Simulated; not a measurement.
Timings for C16H10: PBE, B3LYP and more

C16H10 has 26 atoms, and is taken here with a charge of +1 and with spin multiplicity 2. A run at the B3LYP/def2-TZVP level (556 basis functions) took 49 s, on 4 threads of an Intel Xeon 6975P-C (Granite Rapids). Every run below took under a minute.

Neighbour distances: C–C 1.39 to 1.43 Å, C–H 1.09 Å. Single points, run with an electronic-structure code. Settings: def2-TZVP (556 functions); unrestricted. Each one ran with 4 threads of an Intel Xeon 6975P-C (Granite Rapids).

Method  Energy (hartree)  Wall time
LDA     −610.09115        20 s
PBE     −614.93395        33 s
r²SCAN  −615.37579        48 s
B3LYP   −615.72498        49 s
PBE0    −614.98540        43 s

No ratio to PBE is drawn for r²SCAN, B3LYP or PBE0, because of searches for a lower state.

The B3LYP run was launched with:
    dft run input.yaml --threads 4 --pin off --max-ram 10240MiB --backend cpu --events-out ev --progress --plain --runs-dir out

Times are wall-clock times, each measured once on a host shared with other jobs, which makes it rough. The program was a development build of December 2026, and later builds may differ in speed. Unless noted, its times include a search for a lower state from other starts. The results hold for the settings shown, and need not be converged.
